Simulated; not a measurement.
The cost of calculations on MgCr2O7

The system is a crystal of composition MgCr2O7. A run at the r²SCAN level (20 atoms, 4×4×3 k mesh) needed 4.2 min, on 1 thread of an Arm Neoverse V1. Every run below took under five minutes.

Cell: 20 atoms, space group P2_1, edges of 6.400, 6.588 and 7.717 Å, angles of 90°, 109.1° and 90°, 15.37 Å³ per atom. Single points with forces, stress, populations and field gradients, computed with an electronic-structure code. Settings: a 4×4×3 k mesh; no spin polarisation. Each one ran with 1 thread of an Arm Neoverse V1.

Method  Basis        Gap (eV)  Pressure (GPa)  Largest force (eV/Å)  Wall time
PBE     PAW, 420 eV  2.28      −2.1            0.881                 2.1 min
r²SCAN  PAW, 500 eV  2.51      −6.2            1.671                 4.2 min

No cost ratio is given, since the runs differ in settings. The forces show that the atoms are well away from equilibrium.

The r²SCAN run was launched with:
    dft run input.yaml --threads 1 --pin off --max-ram 2560MiB --backend cpu --events-out ev --progress --plain --runs-dir out

Times are wall-clock times, each measured once on a host shared with other jobs, which makes it rough. The program was a development build of December 2026, and later builds may differ in speed. Gaps are read on the k mesh, which can miss the band edges. The results hold for the settings shown, and need not be converged.
